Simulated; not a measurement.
# InSi2H4O at 4 levels of theory: results, times and hardware

InSi2H4O has 8 atoms, and is taken here with a charge of +1 and with spin multiplicity 1. A run at the CCSD(T)/def2-SVP level (96 basis functions) took 10 s, on 1 thread of an Intel Xeon Platinum 8488C (Sapphire Rapids). Every run below took under a minute.

Neighbour distances: In–O 2.50 Å, Si–O 1.70 to 1.75 Å, Si–H 1.48 to 1.60 Å. Single points, computed with an electronic-structure code. Settings: core potential. Each one ran with 1 thread of an Intel Xeon Platinum 8488C (Sapphire Rapids).
- PBE0 (def2-TZVPD, 218 functions; also forces): 14 s; energy −846.29528 hartree, HOMO–LUMO gap 4.66 eV
- MP2 (def2-TZVPP, 221 functions; 15 frozen orbitals): 12 s; energy −844.90445 hartree, correlation energy −0.72363 hartree
- CCSD(T) (def2-SVP, 96 functions; 15 frozen orbitals): 10 s; energy −844.36595 hartree, correlation energy −0.49099 hartree

No ratio to PBE0/def2-TZVPD is drawn for MP2/def2-TZVPP or CCSD(T)/def2-SVP, since the runs differ in settings.

Another geometry was used too. Neighbour distances: In–O 2.41 Å, Si–O 1.67 to 1.69 Å, Si–H 1.46 to 1.55 Å. Single point, computed with an electronic-structure code. Settings: def2-SVP (96 functions); no search from other starts; core potential. r²SCAN-D4 took 2.0 s on 1 thread of an Intel Xeon Platinum 8488C (Sapphire Rapids). Result: energy −846.29059 hartree, HOMO–LUMO gap 2.94 eV.

The CCSD(T)/def2-SVP run was launched with `dft run input.yaml --threads 1 --pin off --max-ram 2610MiB --events-out events.jsonl --progress --plain --runs-dir runs`.

Each time is the wall time of a single run on a shared host, where other jobs can slow it. The program was a development build of December 2026, and later builds may differ in speed. Unless noted, its times include a search for a lower state from other starts. The results hold for the settings shown, and need not be converged.
